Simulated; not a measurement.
How long does PBE0 take for Sn4H8O4?

Sn4H8O4 has 16 atoms, and is taken here with a charge of −1 and with spin multiplicity 2. A run at the PBE0-D4/def2-TZVP level (372 basis functions) finished in 61 s, on 4 threads of an Arm Neoverse V1.

Neighbour distances: Sn–O 1.99 Å, Sn–H 1.71 Å. Single points, run with an electronic-structure code. Settings: def2-TZVP (372 functions); unrestricted; no search from other starts; core potential. Each run used 4 threads of an Arm Neoverse V1.

Method   Energy (hartree)  Wall time  Notes
PBE-D4   −1162.81913       25 s       started from an earlier run
B97M-V   −1163.07258       1.7 min    started from an earlier run
PBE0-D4  −1162.83027       61 s

No ratio to PBE-D4 is drawn for B97M-V or PBE0-D4, because of different settings or a start from an earlier run. The highest filled level lies above zero in at least one run, where the extra charge is then held only by the finite basis.

The PBE0-D4 run was launched with:
    dft run in.yaml --threads 4 --pin off --events-out ev --progress --plain --max-ram 6963MiB

Each time is the wall time of a single run on a shared host, where other jobs can slow it. The program was a development build of December 2026, and later builds may differ in speed. Results belong to these settings; their convergence is not shown here.
